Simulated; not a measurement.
# How long does PBE0 take for Sn2N2H6?

Sn2N2H6 has 10 atoms, and is taken here as neutral and with spin multiplicity 3, which need not be its ground state. A run at the PBE0-D4/def2-TZVP level (198 basis functions) needed 18 s, on 4 threads of an Arm Neoverse V1.

Neighbour distances: Sn–Sn 3.09 Å, Sn–N 2.07 Å, Sn–H 1.72 to 1.73 Å, N–H 1.02 Å. Single points, computed with an electronic-structure code. Settings: def2-TZVP (198 functions); unrestricted; no search from other starts; core potential. Each run used 4 threads of an Arm Neoverse V1.

| Method | Energy (hartree) | Wall time | Notes |
| --- | --- | --- | --- |
| PBE-D4 | −541.46514 | 4.9 s | started from an earlier run |
| r²SCAN-D4 | −541.69928 | 24 s | started from an earlier run |
| PBE0-D4 | −541.47589 | 18 s |  |

No ratio to PBE-D4 is drawn for r²SCAN-D4 or PBE0-D4, because of different settings or a start from an earlier run.

The PBE0-D4 run was launched with `dft run in.yaml --threads 4 --pin off --events-out ev --progress --plain --max-ram 3916MiB`.

Times are wall-clock times, each measured once on a shared host, where other jobs can slow it. The times of the program are those of a development build of December 2026. The results hold for the settings shown, and need not be converged.
